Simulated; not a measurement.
# The cost of calculations on Cs5

Cs5 has 5 atoms, and is taken here with a charge of −1 and with spin multiplicity 5, which need not be its ground state. A run at the RPA@PBE/def2-TZVPD level (160 basis functions) took 14 s, on 4 threads of an Arm Neoverse V1, building on an earlier run. Every run below took under a minute.

Neighbour distances: Cs–Cs 5.42 to 5.63 Å. Single points, computed with an electronic-structure code. Settings: def2-TZVPD (160 functions); unrestricted; no search from other starts; core potential; started from an earlier run. Hardware for each run: 4 threads of an Arm Neoverse V1.

| Method | Energy (hartree) | Correlation energy (hartree) | Wall time | Notes |
| --- | --- | --- | --- | --- |
| PBE | −100.80874 | – | 9.0 s |  |
| B97M-V | −100.84470 | – | 53 s |  |
| r²SCAN | −100.80859 | – | 55 s |  |
| HF | −99.29652 | – | 28 s |  |
| B3LYP | −100.80165 | – | 12 s |  |
| HSE06 | −100.76274 | – | 13 s |  |
| PBE0 | −100.76677 | – | 24 s |  |
| RPA@PBE | −100.17659 | −0.91357 | 14 s | no frozen orbitals |

No ratio to PBE is drawn for the higher levels, because of a start from an earlier run. The highest filled level lies above zero in at least one run, where the extra charge is then held only by the finite basis. ⟨S²⟩ of the unrestricted determinant reaches 6.52, against 6.00 for a pure spin state.

The RPA@PBE run was launched with `dft run in.yaml --threads 4 --pin off --events-out ev --progress --plain --max-ram 3916MiB`.

Times are wall-clock times, each measured once on a shared host, where other jobs can slow it. The times of the program are those of a development build of December 2026. The results hold for the settings shown, and need not be converged.
